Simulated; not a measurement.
The cost of calculations on C2H6FNO

C2H6FNO (SMILES CC(N)(O)F) has 11 atoms, and is taken here as neutral and with spin multiplicity 1. A run at the CCSD(T)/def2-TZVPP level (239 basis functions) took 2.4 min, on 4 threads of an Arm Neoverse V1.

Neighbour distances include: C–F 1.39 Å, C–O 1.39 Å, C–N 1.41 Å, C–C 1.51 Å. Single points, computed with an electronic-structure code. Hardware for each run: 4 threads of an Arm Neoverse V1.

Method        Basis                        Energy (hartree)  Correlation energy (hartree)  HOMO–LUMO gap (eV)  Dipole (D)  Wall time  Notes
LDA           def2-TZVPP (239 functions)   −307.43702        –                             6.32                –           1.1 s
BLYP-D4       def2-TZVPP (239 functions)   −309.72260        –                             6.17                –           1.7 s
B97M-V        def2-TZVPP (239 functions)   −309.72375        –                             7.06                –           7.5 s
r²SCAN-D4     def2-TZVPP (239 functions)   −309.63790        –                             7.46                2.06        4.0 s      also forces
HF            aug-pcseg-2 (368 functions)  −308.11282        –                             –                   2.31        2.5 s      unrestricted; no search from other starts; density fitting; also forces
CAM-B3LYP-D4  def2-TZVPP (239 functions)   −309.68571        –                             10.97               –           2.6 s
HSE06-D4      def2-TZVPP (239 functions)   −309.44891        –                             7.98                –           2.5 s
PBE0-D4       def2-TZVPP (239 functions)   −309.46424        –                             8.75                –           2.3 s
B2PLYP        def2-TZVPP (239 functions)   −309.57281        –                             –                   –           4.1 s      5 frozen orbitals
MP2           def2-QZVPP (465 functions)   −309.26883        −1.12801                      –                   –           19 s       5 frozen orbitals
RPA@PBE       def2-TZVPP (239 functions)   −309.70860        −1.63742                      –                   –           4.4 s      5 frozen orbitals
CCSD(T)       def2-TZVPP (239 functions)   −309.23879        −1.11201                      –                   –           2.4 min    5 frozen orbitals

At the same numerical settings on the same kind of machine, B2PLYP/def2-TZVPP took about 3.9 times as long as LDA/def2-TZVPP, RPA@PBE/def2-TZVPP about 4.2 times and CCSD(T)/def2-TZVPP about 140 times. No ratio to LDA/def2-TZVPP is drawn for r²SCAN-D4/def2-TZVPP or MP2/def2-QZVPP, since the runs differ in settings.

The CCSD(T)/def2-TZVPP run was launched with:
    dft run in.yaml --threads 4 --pin off --events-out ev --progress --plain --max-ram 10444MiB

Times are wall-clock times, each measured once on a shared host, where other jobs can slow it. The times of the program are those of a development build of December 2026. Unless noted, its times include a search for a lower state from other starts. The results hold for the settings shown, and need not be converged.
